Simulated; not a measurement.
# Timings for Cs2SnSb2: PBEsol and r²SCAN

The system is a crystal of composition Cs2SnSb2. A relaxation of cell and atoms at the r²SCAN+rVV10 level (5 atoms, 6×6×6 k mesh) needed 50 s, on 2 threads of an AMD EPYC 9R45 (Zen 5). Every run below took under a minute.

Starting cell: 5 atoms, space group R-3m, edges of 13.882 Å, angles of 17.7°, 43.08 Å³ per atom. Relaxation of cell and atoms, computed with an electronic-structure code. Further output: fields on a grid. Settings: plane waves to 500 eV with PAW; a 6×6×6 k mesh; no spin polarisation. r²SCAN+rVV10 took 50 s on 2 threads of an AMD EPYC 9R45 (Zen 5). Result: relaxed volume 43.94 Å³/atom, no gap.

Starting cell: 5 atoms, space group R-3m, edges of 11.758 Å, angles of 22.2°, 40.69 Å³ per atom. Relaxation of cell and atoms, run with an electronic-structure code. Settings: plane waves to 420 eV with PAW; a 6×6×6 k mesh; no spin polarisation. PBEsol took 47 s on 2 threads of an AMD EPYC 9R45 (Zen 5). Result: relaxed volume 43.08 Å³/atom, no gap.

The r²SCAN+rVV10 run was launched with `dft run input.yaml --threads 2 --pin off --max-ram 2211MiB --backend cpu --events-out ev --progress --plain --runs-dir out`.

Each time is the wall time of a single run on a host shared with other jobs, which makes it rough. The times of the program are those of a development build of December 2026. The results hold for the settings shown, and need not be converged.
